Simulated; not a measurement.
# Na4Te2 at 9 levels of theory: results, times and hardware

Na4Te2 has 6 atoms, and is taken here as neutral and with spin multiplicity 1. A run at the CCSD(T)/def2-SVP level (112 basis functions) took 19 s, on 4 threads of an Arm Neoverse V2, building on an earlier run. Every run below took under a minute.

Neighbour distances: Na–Te 2.77 to 2.96 Å, Na–Na 3.20 Å. Single points, run with an electronic-structure code. Settings: no search from other starts. Each run used 4 threads of an Arm Neoverse V2.

| Method | Basis | Energy (hartree) | Correlation energy (hartree) | HOMO–LUMO gap (eV) | Dipole (D) | Wall time | Notes |
| --- | --- | --- | --- | --- | --- | --- | --- |
| BLYP-D4 | def2-TZVP (228 functions) | −1185.35467 | – | 1.43 | – | 3.8 s | core potential; started from an earlier run |
| PBE-D4 | def2-TZVP (228 functions) | −1184.97630 | – | 1.59 | 0.33 | 3.6 s | core potential; started from an earlier run; also forces |
| r²SCAN-D4 | def2-TZVP (228 functions) | −1185.54511 | – | 2.10 | – | 6.5 s | core potential; started from an earlier run |
| HF | STO-3G (90 functions) | −13733.89858 | – | 12.01 | – | 0.60 s |  |
| BHLYP-D4 | def2-TZVP (228 functions) | −1185.31928 | – | 3.89 | – | 7.5 s | core potential; started from an earlier run |
| PBE0-D4 | def2-TZVP (228 functions) | −1185.07439 | – | 2.87 | – | 6.0 s | core potential; started from an earlier run |
| B2PLYP | def2-TZVP (228 functions) | −1184.82333 | – | – | – | 8.0 s | 12 frozen orbitals; core potential; started from an earlier run |
| MP2 | def2-TZVP (228 functions) | −1183.27730 | −1.61866 | – | – | 4.8 s | 12 frozen orbitals; core potential; started from an earlier run |
| CCSD(T) | def2-SVP (112 functions) | −1181.70682 | −0.29721 | – | – | 19 s | 12 frozen orbitals; core potential; started from an earlier run |

No ratio to PBE-D4/def2-TZVP is drawn for the higher levels, since the runs differ in settings.

The CCSD(T)/def2-SVP run was launched with `dft run in.yaml --threads 4 --pin off --events-out ev --progress --plain --max-ram 4787MiB`.

Each time is the wall time of a single run on a shared host, where other jobs can slow it. The program was a development build of December 2026, and later builds may differ in speed. The results hold for the settings shown, and need not be converged.
